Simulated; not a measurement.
Timings for GeHOF2: LDA, CCSD(T) and more

GeHOF2 (SMILES [O][GeH]([F])[F]) has 5 atoms, and is taken here as neutral and with spin multiplicity 2. A run at the CCSD(T)/def2-TZVPP level (155 basis functions) took 81 s, on 4 threads of an Intel Xeon Platinum 8488C (Sapphire Rapids). Every run below took under five minutes.

Neighbour distances: Ge–F 1.71 Å, Ge–O 1.78 Å, Ge–H 1.52 Å. Single points, computed with an electronic-structure code. Settings: unrestricted. Hardware for each run: 4 threads of an Intel Xeon Platinum 8488C (Sapphire Rapids).

Method      Basis                       Energy (hartree)  Correlation energy (hartree)  Dipole (D)  Wall time  Notes
LDA         def2-TZVPP (155 functions)  −2347.67532       –                             –           2.3 s
BLYP-D4     def2-TZVPP (155 functions)  −2352.69366       –                             –           4.4 s
B97M-V      def2-TZVPP (155 functions)  −2352.17021       –                             –           12 s
r²SCAN-D4   def2-TZVPP (155 functions)  −2352.53035       –                             2.20        11 s       also forces
HSE06-D4    def2-TZVPP (155 functions)  −2352.11097       –                             –           7.0 s
PBE0-D4     def2-TZVPP (155 functions)  −2352.12154       –                             –           7.0 s
r²SCANh-D4  def2-TZVPP (155 functions)  −2352.50661       –                             –           9.0 s
B2PLYP      def2-TZVPP (155 functions)  −2352.13627       –                             –           6.5 s      12 frozen orbitals
MP2         def2-QZVPP (290 functions)  −2351.18068       −1.25711                      –           38 s       12 frozen orbitals
RPA@PBE     def2-TZVPP (155 functions)  −2351.21484       −1.42733                      –           6.5 s      12 frozen orbitals
CCSD(T)     def2-TZVPP (155 functions)  −2350.83545       −0.96777                      –           81 s       12 frozen orbitals

No ratio to LDA/def2-TZVPP is drawn for the higher levels, because of different settings or searches for a lower state.

The CCSD(T)/def2-TZVPP run was launched with:
    dft run in.yaml --threads 4 --pin off --events-out ev --progress --plain --max-ram 10444MiB

Each time is the wall time of a single run on a shared host, where other jobs can slow it. The times of the program are those of a development build of December 2026. Unless noted, its times include a search for a lower state from other starts. The results hold for the settings shown, and need not be converged.
